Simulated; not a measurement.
BH4O3Br at 2 levels of theory: results, times and hardware

BH4O3Br has 9 atoms, and is taken here as neutral and with spin multiplicity 1. A geometry optimisation at the PBE0-D4/def2-SVP level (108 basis functions) finished in 24 s, on 2 threads of an Arm Neoverse V1. Every run below took under a minute.

Neighbour distances at the start: B–Br 2.01 Å, B–O 1.34 to 1.35 Å, O–H 0.96 to 0.98 Å. No bond of normal length joins BH2O2Br and H2O, which come within 2.61 Å. Geometry optimisation, run with an electronic-structure code. Settings: def2-SVP (108 functions). PBE0-D4 took 24 s on 2 threads of an Arm Neoverse V1. Result: energy −2826.16010 hartree, dipole 2.84 D.

Neighbour distances at the start: B–Br 2.02 Å, B–O 1.35 Å, O–H 0.97 Å. No bond of normal length joins BH2O2Br and H2O, which come within 2.80 Å. Geometry optimisation, run with an electronic-structure code. Settings: def2-mTZVP (139 functions). r²SCAN-D4 took 43 s on 4 threads of an Arm Neoverse N1. Result: energy −2827.18641 hartree, dipole 0.57 D.

The PBE0-D4/def2-SVP run was launched with:
    dft run input.yaml --threads 2 --pin off --max-ram 3072MiB --backend cpu --events-out ev --progress --plain --runs-dir out

Each time is the wall time of a single run on a shared host, where other jobs can slow it. The program was a development build of December 2026, and later builds may differ in speed. Unless noted, its times include a search for a lower state from other starts. The results hold for the settings shown, and need not be converged.
